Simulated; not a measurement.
# YH3O3 at 3 levels of theory: results, times and hardware

YH3O3 has 7 atoms, and is taken here as neutral and with spin multiplicity 3, which need not be its ground state. A run at the CCSD(T)/def2-SVP level (88 basis functions) finished in 27 s, on 2 threads of an Arm Neoverse V2. Every run below took under a minute.

Neighbour distances: Y–O 2.00 to 2.20 Å, O–H 0.96 to 0.97 Å. Single points, computed with an electronic-structure code. Settings: unrestricted; core potential. Hardware for each run: 2 threads of an Arm Neoverse V2.

| Method | Basis | Energy (hartree) | Correlation energy (hartree) | Wall time | Notes |
| --- | --- | --- | --- | --- | --- |
| MP2 | def2-TZVPP (191 functions) | −265.33881 | −0.95732 | 7.2 s | 3 frozen orbitals |
| CCSD(T) | def2-SVP (88 functions) | −264.85869 | −0.77495 | 27 s | 3 frozen orbitals |

No cost ratio is given, since the runs differ in settings.

Another geometry was used too. Neighbour distances: Y–O 2.03 Å, O–H 0.95 Å. Single point with forces, computed with an electronic-structure code. Settings: def2-SVPD (127 functions); unrestricted; core potential. ωB97M-V took 51 s on 4 threads of an Arm Neoverse V1. Result: energy −265.47919 hartree.

The CCSD(T)/def2-SVP run was launched with `dft run input.yaml --threads 2 --pin off --max-ram 5220MiB --events-out events.jsonl --progress --plain --runs-dir runs`.

Each time is the wall time of a single run on a shared host, where other jobs can slow it. The times of the program are those of a development build of December 2026. Unless noted, its times include a search for a lower state from other starts. Results belong to these settings; their convergence is not shown here.
